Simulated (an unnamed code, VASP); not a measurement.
# What PBE and r²SCAN cost for FeNiF6

The system is a crystal of composition FeNiF6. A run at the r²SCAN level (8 atoms, 4×4×4 k mesh) needed 5.9 min in VASP, with 1 MPI rank on an Intel Xeon Platinum 8488C (Sapphire Rapids).

Cell: 8 atoms, space group R-3, edges of 5.030, 5.030 and 5.334 Å, angles of 61.9°, 118.1° and 120°, 12.25 Å³ per atom. Single point with forces, stress, DOS, Bader charges, populations and fields on a grid, computed with the unnamed code. Settings: plane waves to 420 eV with PAW; a 4×4×4 k mesh; spin-polarised; symmetry off; started from an earlier run; PBE+U (U = 1.14 eV on Fe). Result: no gap, pressure −12.2 GPa, largest force 1.560 eV/Å, net moment 4.97 μB.

The forces show that the atoms are well away from equilibrium.

Another cell: 8 atoms, space group R-3, edges of 5.121, 5.121 and 5.400 Å, angles of 61.7°, 118.3° and 120°, 12.83 Å³ per atom. Single point with forces and stress, run with VASP 6.6.1. Settings: plane waves to 660 eV with PAW (F, Fe, Ni); a 4×4×4 k mesh; no spin polarisation. r²SCAN took 5.9 min with 1 MPI rank on an Intel Xeon Platinum 8488C (Sapphire Rapids). Result: gap 0.82 eV, pressure −14.6 GPa, largest force 1.634 eV/Å.

The forces show that the atoms are well away from equilibrium. The time of r²SCAN includes a first step with PBE, which took 1.8 min.

Each step of the r²SCAN run was launched with `mpirun -np 1 vasp_std > vasp.out`.

Times are wall-clock times, each measured once on a host shared with other jobs, which makes it rough. Gaps are read on the k mesh, which can miss the band edges. The results hold for the settings shown, and need not be converged.
